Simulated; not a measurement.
What PBE and CCSD(T) cost for CH4BO

CH4BO (SMILES CB=[OH+]) has 7 atoms, and is taken here with a charge of +1 and with spin multiplicity 1. A run at the CCSD(T)/def2-TZVPP level (149 basis functions) needed 8.5 s, on 2 threads of an Intel Xeon.

Neighbour distances: B–O 1.24 Å, B–C 1.49 Å, O–H 0.96 Å, C–H 1.10 Å. Single points, computed with an electronic-structure code. Settings: def2-TZVPP (149 functions). Each one ran with 2 threads of an Intel Xeon.

Method     Energy (hartree)  Correlation energy (hartree)  HOMO–LUMO gap (eV)  Wall time  Notes
PBE-D4     −140.21998        –                             –                   1.1 s
r²SCAN-D4  −140.31875        –                             –                   1.7 s
B3LYP-D4   −140.41141        –                             –                   1.5 s
PBE0-D4    −140.23260        –                             10.97               1.4 s
ωB97M-V    −140.34042        –                             –                   3.3 s
CCSD(T)    −140.10996        −0.52107                      –                   8.5 s      3 frozen orbitals

With matching settings and hardware, r²SCAN-D4 took about 1.5 times as long as PBE-D4, ωB97M-V about 3.0 times and CCSD(T) about 7.7 times.

The CCSD(T) run was launched with:
    dft run in.yaml --threads 2 --pin off --events-out ev --progress --plain --max-ram 4352MiB

Each time is the wall time of a single run on a host shared with other jobs, which makes it rough. The times of the program are those of a development build of December 2026. Unless noted, its times include a search for a lower state from other starts. Results belong to these settings; their convergence is not shown here.
